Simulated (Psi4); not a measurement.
# Timings for CH5BS: ωB97X and CAM-B3LYP

CH5BS (SMILES [BH2-]SC) has 8 atoms, and is taken here with a charge of −1 and with spin multiplicity 4, which need not be its ground state. A run at the CAM-B3LYP/6-311+G** level (104 basis functions) needed 53 s in Psi4, on 1 thread of an Intel Xeon 6975P-C (Granite Rapids). Every run below took under a minute.

Neighbour distances: C–S 2.17 Å, B–S 1.76 Å, C–H 1.08 Å, B–H 1.19 to 1.20 Å. Single points, run with Psi4 1.11. Settings: 6-311+G** (104 functions); unrestricted. Each run used 1 thread of an Intel Xeon 6975P-C (Granite Rapids).

| Method | Energy (hartree) | Wall time | Notes |
| --- | --- | --- | --- |
| CAM-B3LYP | −463.99281 | 53 s | also forces |
| ωB97X | −463.99562 | 39 s |  |

No ratio is drawn from the two times, since the runs differ in settings. The highest filled level lies above zero in at least one run, where the extra charge is then held only by the finite basis.

The CAM-B3LYP run was launched with `psi4 -i job.dat -o job.out -n 1`.

Times are wall-clock times, each measured once on a host shared with other jobs, which makes it rough. The results hold for the settings shown, and need not be converged.
